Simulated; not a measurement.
Timings for Li6H5: PBE, CCSD(T) and more

Li6H5 has 11 atoms, and is taken here as neutral and with spin multiplicity 2. A run at the CCSD(T)/def2-TZVPD level (147 basis functions) needed 41 s, on 4 threads of an Arm Neoverse V2, building on an earlier run. Every run below took under a minute.

Neighbour distances: Li–Li 2.47 to 2.86 Å, Li–H 1.81 to 1.98 Å. Single points, computed with an electronic-structure code. Settings: unrestricted; no search from other starts; started from an earlier run. Hardware for each run: 4 threads of an Arm Neoverse V2.

Method        Basis                       Energy (hartree)  Correlation energy (hartree)  Wall time  Notes
LDA           def2-TZVP (114 functions)   −47.29387         –                             0.65 s
PBE-D4        def2-TZVP (114 functions)   −48.03233         –                             1.2 s
r²SCAN-D4     def2-TZVP (114 functions)   −48.15060         –                             2.4 s
HF            def2-TZVP (114 functions)   −47.65971         –                             0.40 s
B3LYP-D4      def2-TZVP (114 functions)   −48.26109         –                             1.4 s
BHLYP-D4      def2-TZVP (114 functions)   −48.18138         –                             1.4 s
CAM-B3LYP-D4  def2-TZVP (114 functions)   −48.12154         –                             1.5 s
B2PLYP        def2-TZVP (114 functions)   −48.12275         –                             1.7 s      no frozen orbitals
MP2           def2-TZVP (114 functions)   −47.97124         −0.31153                      0.45 s     no frozen orbitals
RPA@PBE       def2-TZVP (114 functions)   −48.33565         −0.70068                      1.8 s      no frozen orbitals
CCSD(T)       def2-TZVPD (147 functions)  −48.05806         −0.39041                      41 s       no frozen orbitals

No ratio to PBE-D4/def2-TZVP is drawn for the higher levels, because of different settings or a start from an earlier run.

The CCSD(T)/def2-TZVPD run was launched with:
    dft run in.yaml --threads 4 --pin off --events-out ev --progress --plain --max-ram 3916MiB

Times are wall-clock times, each measured once on a shared host, where other jobs can slow it. The program was a development build of December 2026, and later builds may differ in speed. Results belong to these settings; their convergence is not shown here.
